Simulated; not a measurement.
# How long does r²SCAN take for SmNd3?

The system is a crystal of composition SmNd3. A run at the r²SCAN level (4 atoms, 8×8×8 k mesh) needed 12 min, on 1 thread of an Arm Neoverse V2.

Cell: 4 atoms, space group Pm-3m, edges of 5.191 Å, angles of 90°, 34.98 Å³ per atom. Single points with forces, stress and populations, run with an electronic-structure code. Settings: spin-polarised.
- PBE+U (plane waves to 420 eV with PAW; 6×6×6 mesh; U = 6 eV on Nd, 6 eV on Sm; started from an earlier run): 73 s on 4 threads of an Arm Neoverse V1; no gap, pressure 1.6 GPa, net moment 2.83 μB
- r²SCAN (plane waves to 500 eV with PAW; 8×8×8 mesh; also analysis of states): 12 min on 1 thread of an Arm Neoverse V2; no gap, pressure 0.9 GPa, net moment 19.19 μB

No cost ratio is given, since the runs differ in hardware and settings.

The r²SCAN run was launched with `dft run input.yaml --threads 1 --pin off --max-ram 3072MiB --backend cpu --events-out ev --progress --plain --runs-dir out`.

Each time is the wall time of a single run on a host shared with other jobs, which makes it rough. The program was a development build of December 2026, and later builds may differ in speed. With spin, its times can include a search for a lower state. Some runs may not have reached the lowest state. The results hold for the settings shown, and need not be converged.
